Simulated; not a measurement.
# How long does CCSD(T) take for C6H5Br?

C6H5Br (SMILES C#CC=C(Br)C=C) has 12 atoms, and is taken here as neutral and with spin multiplicity 1. A run at the CCSD(T)/def2-SVP level (141 basis functions) took 69 s, on 2 threads of an Intel Xeon Platinum 8488C (Sapphire Rapids). Every run below took under five minutes.

Neighbour distances: C–Br 1.91 Å, C–C 1.22 to 1.45 Å, C–H 1.07 to 1.09 Å. Single points, run with an electronic-structure code. Each one ran with 2 threads of an Intel Xeon Platinum 8488C (Sapphire Rapids).

| Method | Basis | Energy (hartree) | Correlation energy (hartree) | Wall time | Notes |
| --- | --- | --- | --- | --- | --- |
| MP2 | def2-TZVPP (304 functions) | −2803.72506 | −1.21626 | 26 s | 15 frozen orbitals |
| CCSD(T) | def2-SVP (141 functions) | −2803.02886 | −1.09162 | 69 s | 15 frozen orbitals |

No cost ratio is given, since the runs differ in settings.

Another geometry was used too. Neighbour distances: C–Br 1.91 Å, C–C 1.20 to 1.44 Å, C–H 1.05 to 1.08 Å. Single point, run with an electronic-structure code. Settings: def2-SVP (141 functions); no search from other starts. r²SCAN-D4 took 3.0 s on 2 threads of an Intel Xeon Platinum 8488C (Sapphire Rapids). Result: energy −2805.06066 hartree, HOMO–LUMO gap 3.36 eV.

The CCSD(T)/def2-SVP run was launched with `dft run input.yaml --threads 2 --pin off --max-ram 5220MiB --events-out events.jsonl --progress --plain --runs-dir runs`.

Each time is the wall time of a single run on a shared host, where other jobs can slow it. The program was a development build of December 2026, and later builds may differ in speed. Unless noted, its times include a search for a lower state from other starts. Results belong to these settings; their convergence is not shown here.
